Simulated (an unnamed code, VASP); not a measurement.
# Pa at 4 levels of theory: results, times and hardware

The system is a periodic cell of composition Pa. A run at the PBE0 level (1 atom, 7×7×6 k mesh) finished in 1.8 h in VASP, with 1 MPI rank on an Intel Xeon Platinum 8559C (Emerald Rapids).

Cell: 1 atom, edges of 3.218, 3.218 and 3.210 Å, angles of 104.3°, 104.3° and 120.2°, 24.94 Å³ per atom. Single points, computed with VASP 6.6.1. Settings: a 7×7×6 k mesh; no spin polarisation.
- PBE (plane waves to 500 eV with PAW (Pa)): 12 s with 1 MPI rank on an Intel Xeon Platinum 8375C (Ice Lake); no gap, pressure −0.9 GPa
- PBE0 (plane waves to 400 eV with PAW (Pa)): 1.8 h with 1 MPI rank on an Intel Xeon Platinum 8559C (Emerald Rapids); no gap, pressure −0.9 GPa

No ratio is drawn from the two times, since the runs differ in hardware and settings. The time of PBE0 includes a first step with PBE, which took 12 s.

Another cell: 1 atom, space group I4/mmm, edges of 3.213 Å, angles of 104.7°, 104.7° and 119.5°, 24.94 Å³ per atom. Single points with forces and stress, computed with the unnamed code. Settings: an 11×11×11 k mesh; no spin polarisation.
- PBEsol (all-electron LAPW; also bands on a path): no gap, pressure −6.0 GPa
- r²SCAN (plane waves to 500 eV with PAW; also fields on a grid): no gap, pressure −2.1 GPa

Each step of the PBE0 run was launched with `mpirun -np 1 vasp_std > vasp.out`.

Times are wall-clock times, each measured once on a shared host, where other jobs can slow it. The unnamed code was a development build of December 2026. Some runs may not have reached the lowest state. The results hold for the settings shown, and need not be converged.
